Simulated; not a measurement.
# C7H14N2O3S at 3 levels of theory: results, times and hardware

C7H14N2O3S has 27 atoms, and is taken here with a charge of +1 and with spin multiplicity 2. A run at the PBE0-D4/def2-SVP level (256 basis functions) needed 27 s, on 4 threads of an Arm Neoverse V1. Every run below took under a minute.

Neighbour distances include: S–O 1.50 to 1.52 Å, C–S 1.81 Å, C–N 1.34 to 1.47 Å, C–C 1.38 to 1.52 Å. No bond of normal length joins C6H11N2 and CH3O3S, which come within 2.05 Å. Single points, run with an electronic-structure code. Settings: def2-SVP (256 functions); unrestricted; no search from other starts. Hardware for each run: 4 threads of an Arm Neoverse V1.
- PBE-D4 (started from an earlier run): 14 s; energy −1006.77023 hartree
- PBE0-D4: 27 s; energy −1006.80693 hartree
- r²SCANh-D4 (started from an earlier run): 41 s; energy −1007.22220 hartree

No ratio to PBE-D4 is drawn for PBE0-D4 or r²SCANh-D4, because of different settings or a start from an earlier run.

The PBE0-D4 run was launched with `dft run in.yaml --threads 4 --pin off --events-out ev --progress --plain --max-ram 6963MiB`.

Times are wall-clock times, each measured once on a host shared with other jobs, which makes it rough. The times of the program are those of a development build of December 2026. Results belong to these settings; their convergence is not shown here.
